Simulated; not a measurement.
# What PBE and CCSD(T) cost for Si2H4F

Si2H4F has 7 atoms, and is taken here with a charge of −1 and with spin multiplicity 1. A run at the CCSD(T)/def2-TZVPPD level (204 basis functions) finished in 72 s, on 2 threads of an Arm Neoverse V1. Every run below took under five minutes.

Neighbour distances: Si–Si 2.19 Å, Si–H 1.50 to 1.54 Å, F–H 0.96 Å. No bond of normal length joins HF and Si2H3, which come within 2.50 Å. Single points, run with an electronic-structure code. Settings: def2-TZVPPD (204 functions). Each run used 2 threads of an Arm Neoverse V1.

| Method | Energy (hartree) | Correlation energy (hartree) | HOMO–LUMO gap (eV) | Wall time | Notes |
| --- | --- | --- | --- | --- | --- |
| PBE-D4 | −680.90987 | – | – | 2.6 s |  |
| r²SCAN-D4 | −681.19842 | – | – | 6.0 s |  |
| B3LYP-D4 | −681.35328 | – | – | 6.0 s |  |
| PBE0-D4 | −680.95815 | – | 4.09 | 4.9 s |  |
| ωB97M-V | −681.21160 | – | – | 17 s |  |
| CCSD(T) | −680.25117 | −0.60152 | – | 72 s | 11 frozen orbitals |

At the same numerical settings on the same kind of machine, r²SCAN-D4 took about 2.4 times as long as PBE-D4, ωB97M-V about 6.5 times and CCSD(T) about 28 times.

The CCSD(T) run was launched with `dft run in.yaml --threads 2 --pin off --events-out ev --progress --plain --max-ram 4352MiB`.

Each time is the wall time of a single run on a shared host, where other jobs can slow it. The times of the program are those of a development build of December 2026. Unless noted, its times include a search for a lower state from other starts. Results belong to these settings; their convergence is not shown here.
